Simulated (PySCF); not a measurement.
# What LDA and PBE0 cost for C8H15NO

C8H15NO (SMILES C[O+](C)C.c1cc[nH+]cc1) has 25 atoms, and is taken here with a charge of +2 and with spin multiplicity 1. An NMR calculation at the PBE0/pcSseg-1 level (245 basis functions) finished in 36 s in PySCF, on 1 thread of an AMD EPYC 9R45 (Zen 5). Every run below took under a minute.

Neighbour distances include: C–O 1.44 Å, C–N 1.34 Å, C–C 1.38 to 1.39 Å, N–H 1.02 Å. No bond of normal length joins C5H6N and C3H9O, which come within 52.03 Å. NMR calculations with field gradients, computed with PySCF 2.14.0 (with in-house routines). Settings: density fitting. Hardware for each run: 1 thread of an AMD EPYC 9R45 (Zen 5).

| Method | Basis | Mean C shielding (ppm) | Mean H shielding (ppm) | HOMO–LUMO gap (eV) | Wall time | Notes |
| --- | --- | --- | --- | --- | --- | --- |
| LDA | 6-31G* (170 functions) | 81.7 | 25.56 | 4.58 | 16 s | continuum solvent, benzene |
| PBE0 | pcSseg-1 (245 functions) | 66.0 | 25.31 | 6.45 | 36 s |  |

No cost ratio is given, since the runs differ in settings.

Times are wall-clock times, each measured once on a shared host, where other jobs can slow it. Results belong to these settings; their convergence is not shown here.
